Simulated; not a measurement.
# What r²SCAN and CCSD(T) cost for CH2GeOSn

CH2GeOSn (SMILES [CH]1=[Ge]2[OH+][Sn-]12) has 6 atoms, and is taken here as neutral and with spin multiplicity 1. A run at the CCSD(T)/def2-SVP level (96 basis functions) took 20 s, on 1 thread of an Arm Neoverse V1. Every run below took under a minute.

Neighbour distances include: Sn–Ge 3.04 Å, Sn–O 2.24 Å, Sn–C 2.08 Å, Ge–O 2.00 Å. Single points, run with an electronic-structure code. Settings: core potential. Each one ran with 1 thread of an Arm Neoverse V1.
- PBE0 (def2-TZVPD, 205 functions; also forces): 16 s; energy −2405.50017 hartree, HOMO–LUMO gap 3.70 eV, dipole 1.82 D
- MP2 (def2-TZVPP, 188 functions; 15 frozen orbitals): 11 s; energy −2403.59857 hartree, correlation energy −0.95044 hartree
- CCSD(T) (def2-SVP, 96 functions; 15 frozen orbitals): 20 s; energy −2402.90501 hartree, correlation energy −0.66928 hartree

No ratio to PBE0/def2-TZVPD is drawn for MP2/def2-TZVPP or CCSD(T)/def2-SVP, since the runs differ in settings.

Another geometry was used too. Neighbour distances include: Sn–Ge 3.15 Å, Sn–O 2.45 Å, Sn–C 2.06 Å, Ge–O 1.97 Å. Single point, computed with an electronic-structure code. Settings: def2-SVP (96 functions); no search from other starts; core potential. r²SCAN-D4 took 3.3 s on 1 thread of an Arm Neoverse V1. Result: energy −2405.48667 hartree.

The CCSD(T)/def2-SVP run was launched with `dft run input.yaml --threads 1 --pin off --max-ram 2610MiB --events-out events.jsonl --progress --plain --runs-dir runs`.

Each time is the wall time of a single run on a host shared with other jobs, which makes it rough. The times of the program are those of a development build of December 2026. Unless noted, its times include a search for a lower state from other starts. The results hold for the settings shown, and need not be converged.
